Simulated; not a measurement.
# Ca12O13 at 2 levels of theory: results, times and hardware

The system is a supercell of composition Ca12O13. A run at the HSE06 level (25 atoms, 1×1×1 shifted k mesh) finished in 5.8 s, on one NVIDIA H100 GPU and 4 threads of an AMD EPYC 7R13 (Zen 3). Every run below took under ten seconds.

Cell: 25 atoms, edges of 6.742, 6.742 and 10.114 Å, angles of 60°, 13.00 Å³ per atom. Single points with forces, populations and analysis of states, run with an electronic-structure code. Settings: a 1×1×1 shifted k mesh; no spin polarisation; symmetry off.
- r²SCAN (plane waves to 500 eV with PAW): 9.7 s on 4 threads of an AMD EPYC 7R13 (Zen 3); gap 4.62 eV, largest force 0.043 eV/Å
- HSE06 (plane waves to 420 eV with PAW): 5.8 s on one NVIDIA H100 GPU and 4 threads of an AMD EPYC 7R13 (Zen 3); gap 5.93 eV, largest force 0.714 eV/Å

No ratio is drawn from the two times, since the runs differ in hardware and settings.

The HSE06 run was launched with `dft run in.yaml --threads 4 --pin off --max-ram 42750MiB --runs-dir r --events-out ev --progress --plain --backend cuda --devices 0, --max-vram 37GiB`.

Times are wall-clock times, each measured once on a shared host, where other jobs can slow it. Other jobs may have used the GPU too. The program was a development build of December 2026, and later builds may differ in speed. Gaps lie between the cell's highest filled and lowest empty level on the k mesh. The 1×1×1 mesh is coarse, and a denser one would cost more. The results hold for the settings shown, and need not be converged.
